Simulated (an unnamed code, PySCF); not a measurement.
# LaCl3: results and run times by method

LaCl3 has 4 atoms, and is taken here as neutral and with spin multiplicity 1. A run at the CCSD(T)/def2-TZVPP level (182 basis functions) took 18 s in the unnamed code, on 4 threads of an Arm Neoverse V1, building on an earlier run.

Neighbour distances: La–Cl 2.61 Å. Single points, run with the unnamed code. Settings: no search from other starts; core potential; started from an earlier run. Each one ran with 4 threads of an Arm Neoverse V1.

| Method | Basis | Energy (hartree) | Correlation energy (hartree) | HOMO–LUMO gap (eV) | Wall time | Notes |
| --- | --- | --- | --- | --- | --- | --- |
| PBE-D4 | def2-TZVP (151 functions) | −1411.94550 | – | 4.06 | 1.5 s |  |
| B97M-V | def2-TZVP (151 functions) | −1412.14140 | – | 4.58 | 6.5 s |  |
| r²SCAN-D4 | def2-TZVP (151 functions) | −1412.41712 | – | 4.79 | 4.4 s |  |
| PBE0-D4 | def2-TZVP (151 functions) | −1412.03643 | – | 6.08 | 3.5 s |  |
| r²SCANh-D4 | def2-TZVP (151 functions) | −1412.40126 | – | 5.50 | 5.5 s |  |
| ωB97M-V | def2-TZVP (151 functions) | −1412.34103 | – | 9.56 | 9.0 s |  |
| PBE-QIDH | def2-TZVP (151 functions) | −1411.70751 | – | – | 3.9 s | 15 frozen orbitals |
| MP2 | def2-TZVP (151 functions) | −1410.73370 | −0.75858 | – | 1.6 s | 15 frozen orbitals |
| RPA@PBE | def2-TZVP (151 functions) | −1411.13588 | −1.21352 | – | 2.9 s | 15 frozen orbitals |
| CCSD(T) | def2-TZVPP (182 functions) | −1410.86003 | −0.87991 | – | 18 s | 15 frozen orbitals |

No ratio to PBE-D4/def2-TZVP is drawn for the higher levels, because of different settings or a start from an earlier run.

Another geometry was used too. Neighbour distances: La–Cl 2.60 Å. Single points, run with PySCF 2.14.0. Settings: def2-TZVPP (182 functions); density fitting; core potential. Each run used 4 threads of an Intel Xeon 6975P-C (Granite Rapids).

| Method | Energy (hartree) | Correlation energy (hartree) | HOMO–LUMO gap (eV) | Dipole (D) | Notes |
| --- | --- | --- | --- | --- | --- |
| PBE-D4 | −1411.94928 | – | 4.10 | 3.19 |  |
| r²SCAN-D4 | −1412.42145 | – | 4.85 | 3.34 |  |
| ωB97M-V | −1412.34597 | – | 9.63 | 3.45 |  |
| PBE-QIDH | −1411.72624 | – | – | – | 15 frozen orbitals |
| MP2 | −1410.77572 | −0.79558 | – | – | 15 frozen orbitals |
| CCSD(T) | −1410.86104 | −0.88090 | – | – | 15 frozen orbitals |

MP2 gives 90 % of the correlation energy of CCSD(T).

The CCSD(T)/def2-TZVPP (unnamed code) run was launched with `dft run in.yaml --threads 4 --pin off --events-out ev --progress --plain --max-ram 3916MiB`.

Each time is the wall time of a single run on a shared host, where other jobs can slow it. The unnamed code was a development build of December 2026, and later builds may differ in speed. The results hold for the settings shown, and need not be converged.
